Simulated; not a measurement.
# What PBEsol and r²SCAN cost for RhB2N3

The system is a crystal of composition RhB2N3. A relaxation of cell and atoms at the r²SCAN+rVV10 level (6 atoms, 10×10×6 k mesh) needed 3.7 min, on 2 threads of an Arm Neoverse V2. Every run below took under five minutes.

Starting cell: 6 atoms, space group Cm, edges of 5.175, 5.175 and 7.425 Å, angles of 143.1°, 143.1° and 29.4°, 9.15 Å³ per atom. Relaxation of cell and atoms, computed with an electronic-structure code. Further output: fields on a grid. Settings: plane waves to 500 eV with PAW; a 10×10×6 k mesh; no spin polarisation. r²SCAN+rVV10 took 3.7 min on 2 threads of an Arm Neoverse V2. Result: relaxed volume 9.30 Å³/atom, gap 0.79 eV.

Starting cell: 6 atoms, space group P1, edges of 5.187, 5.166 and 7.414 Å, angles of 143°, 143° and 29.3°, 9.15 Å³ per atom. Relaxation of cell and atoms, run with an electronic-structure code. Further output: fields on a grid. Settings: plane waves to 420 eV with PAW; an 8×8×4 k mesh; no spin polarisation. PBEsol took 2.6 min on 2 threads of an Arm Neoverse V2. Result: relaxed volume 9.15 Å³/atom, gap 0.70 eV.

The r²SCAN+rVV10 run was launched with `dft run input.yaml --threads 2 --pin off --max-ram 2211MiB --backend cpu --events-out ev --progress --plain --runs-dir out`.

Times are wall-clock times, each measured once on a host shared with other jobs, which makes it rough. The times of the program are those of a development build of December 2026. Gaps are read on the k mesh, which can miss the band edges. Results belong to these settings; their convergence is not shown here.
